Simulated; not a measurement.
The cost of calculations on C6H10O

C6H10O (SMILES C=CC1(OC)CC1) has 17 atoms, and is taken here as neutral and with spin multiplicity 1. A run at the CCSD(T)/def2-SVP level (148 basis functions) took 92 s, on 2 threads of an Intel Xeon at 2.5 GHz (Skylake/Cascade Lake). Every run below took under five minutes.

Neighbour distances: C–O 1.40 to 1.41 Å, C–C 1.34 to 1.51 Å, C–H 1.09 to 1.11 Å. Single points, run with an electronic-structure code. Each run used 2 threads of an Intel Xeon at 2.5 GHz (Skylake/Cascade Lake).

Method   Basis                       Energy (hartree)  Correlation energy (hartree)  Wall time  Notes
MP2      def2-TZVPP (357 functions)  −309.17053        −1.23708                      43 s       7 frozen orbitals
CCSD(T)  def2-SVP (148 functions)    −308.70190        −1.11225                      92 s       7 frozen orbitals

No cost ratio is given, since the runs differ in settings.

Another geometry was used too. Neighbour distances: C–O 1.40 to 1.41 Å, C–C 1.32 to 1.51 Å, C–H 1.08 to 1.10 Å. Single point, computed with an electronic-structure code. Settings: def2-SVP (148 functions); no search from other starts. r²SCAN-D4 took 5.1 s on 2 threads of an Intel Xeon at 2.5 GHz (Skylake/Cascade Lake). Result: energy −309.39308 hartree, HOMO–LUMO gap 5.28 eV.

The CCSD(T)/def2-SVP run was launched with:
    dft run input.yaml --threads 2 --pin off --max-ram 5220MiB --events-out events.jsonl --progress --plain --runs-dir runs

Times are wall-clock times, each measured once on a host shared with other jobs, which makes it rough. The program was a development build of December 2026, and later builds may differ in speed. Unless noted, its times include a search for a lower state from other starts. The results hold for the settings shown, and need not be converged.
